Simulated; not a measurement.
The cost of calculations on Hg2O3

Hg2O3 has 5 atoms, and is taken here with a charge of −1 and with spin multiplicity 2. A run at the CCSD(T)/def2-SVPD level (139 basis functions) finished in 6.4 min, on 4 threads of an Arm Neoverse V1, building on an earlier run.

Neighbour distances: Hg–O 1.90 to 2.14 Å, O–O 1.30 Å. No bond of normal length joins Hg and HgO3, which come within 3.13 Å. Single points, run with an electronic-structure code. Settings: unrestricted; no search from other starts; core potential; started from an earlier run. Each run used 4 threads of an Arm Neoverse V1.

Method     Basis                       Energy (hartree)  Correlation energy (hartree)  Wall time  Notes
PBE-D4     def2-TZVPD (212 functions)  −532.54335        –                             5.5 s      also forces
r²SCAN-D4  def2-TZVPD (212 functions)  −532.70321        –                             13 s
HSE06-D4   def2-TZVPD (212 functions)  −532.40891        –                             9.0 s
PBE0-D4    def2-TZVPD (212 functions)  −532.41922        –                             12 s
ωB97X-V    def2-TZVPD (212 functions)  −532.50195        –                             41 s
PBE-QIDH   def2-TZVPD (212 functions)  −532.00460        –                             15 s       3 frozen orbitals
MP2        def2-TZVPD (212 functions)  −531.22704        −1.65132                      9.0 s      3 frozen orbitals
CCSD(T)    def2-SVPD (139 functions)   −530.66544        −1.36935                      6.4 min    3 frozen orbitals

No ratio to PBE-D4/def2-TZVPD is drawn for the higher levels, since the runs differ in settings.

The CCSD(T)/def2-SVPD run was launched with:
    dft run in.yaml --threads 4 --pin off --events-out ev --progress --plain --max-ram 4787MiB

Each time is the wall time of a single run on a host shared with other jobs, which makes it rough. The program was a development build of December 2026, and later builds may differ in speed. The results hold for the settings shown, and need not be converged.
